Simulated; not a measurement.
# How long does CCSD(T) take for VF5?

VF5 has 6 atoms, and is taken here with a charge of +1 and with spin multiplicity 2. A run at the CCSD(T)/def2-SVP level (101 basis functions) needed 79 s, on 4 threads of an Arm Neoverse V1, building on an earlier run. Every run below took under five minutes.

Neighbour distances: V–F 1.69 to 1.72 Å. Single points, run with an electronic-structure code. Settings: unrestricted; no search from other starts; started from an earlier run. Each one ran with 4 threads of an Arm Neoverse V1.

| Method | Basis | Energy (hartree) | Correlation energy (hartree) | Wall time | Notes |
| --- | --- | --- | --- | --- | --- |
| PBE-D4 | def2-TZVP (200 functions) | −1442.50141 | – | 6.0 s |  |
| r²SCAN-D4 | def2-TZVP (200 functions) | −1442.93329 | – | 38 s |  |
| PBE0-D4 | def2-TZVP (200 functions) | −1442.40335 | – | 21 s |  |
| CCSD(T) | def2-SVP (101 functions) | −1440.41394 | −1.42535 | 79 s | 10 frozen orbitals |

No ratio to PBE-D4/def2-TZVP is drawn for r²SCAN-D4/def2-TZVP, PBE0-D4/def2-TZVP or CCSD(T)/def2-SVP, because of different settings or a start from an earlier run.

The CCSD(T)/def2-SVP run was launched with `dft run in.yaml --threads 4 --pin off --events-out ev --progress --plain --max-ram 3916MiB`.

Times are wall-clock times, each measured once on a shared host, where other jobs can slow it. The program was a development build of December 2026, and later builds may differ in speed. Results belong to these settings; their convergence is not shown here.
